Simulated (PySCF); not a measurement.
# C8H7NO: results and run times by method

C8H7NO (SMILES COc1cccc(C#N)c1) has 17 atoms, and is taken here as neutral and with spin multiplicity 1. A run at the M06-2X/def2-SVP level (175 basis functions) needed 20 s in PySCF, on 1 thread of an Arm Neoverse V1. Every run below took under a minute.

Neighbour distances: C–O 1.35 to 1.42 Å, C–N 1.15 Å, C–C 1.38 to 1.43 Å, C–H 1.08 to 1.10 Å. Single points, computed with PySCF 2.14.0 (with in-house routines). Settings: density fitting. Each run used 1 thread of an Arm Neoverse V1.

| Method | Basis | Energy (hartree) | HOMO–LUMO gap (eV) | Dipole (D) | Wall time |
| --- | --- | --- | --- | --- | --- |
| OLYP | 6-31+G* (194 functions) | −438.87684 | 3.69 | 4.25 | 40 s |
| M06-2X | def2-SVP (175 functions) | −438.50417 | 7.49 | 3.86 | 20 s |

No cost ratio is given, since the runs differ in settings.

Each time is the wall time of a single run on a host shared with other jobs, which makes it rough. The results hold for the settings shown, and need not be converged.
